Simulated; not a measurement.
# TiGa2: results and run times by method

The system is a crystal of composition TiGa2. A relaxation of cell and atoms at the r²SCAN level (6 atoms, 10×10×10 k mesh) took 5.8 min, on 1 thread of an AMD EPYC 9R45 (Zen 5). Every run below took under ten minutes.

Starting cell: 6 atoms, space group Fddd, edges of 6.183, 5.023 and 5.082 Å, angles of 75.4°, 51.8° and 52.7°, 16.14 Å³ per atom. Relaxation of cell and atoms, run with an electronic-structure code. Settings: plane waves to 500 eV with PAW; a 10×10×10 k mesh; no spin polarisation. r²SCAN took 5.8 min on 1 thread of an AMD EPYC 9R45 (Zen 5). Result: relaxed volume 16.11 Å³/atom, no gap.

Starting cell: 6 atoms, space group Fddd, edges of 6.143, 4.973 and 5.063 Å, angles of 75.5°, 51.6° and 52.9°, 15.80 Å³ per atom. Relaxation of cell and atoms, computed with an electronic-structure code. Settings: plane waves to 420 eV with PAW; a 10×10×10 k mesh; no spin polarisation. PBEsol took 8.4 min on 1 thread of a virtual AMD Turin (Zen 5). Result: relaxed volume 15.83 Å³/atom, no gap.

The r²SCAN run was launched with `dft run input.yaml --threads 1 --pin off --max-ram 2560MiB --backend cpu --events-out ev --progress --plain --runs-dir out`.

Times are wall-clock times, each measured once on a host shared with other jobs, which makes it rough. The times of the program are those of a development build of December 2026. The results hold for the settings shown, and need not be converged.
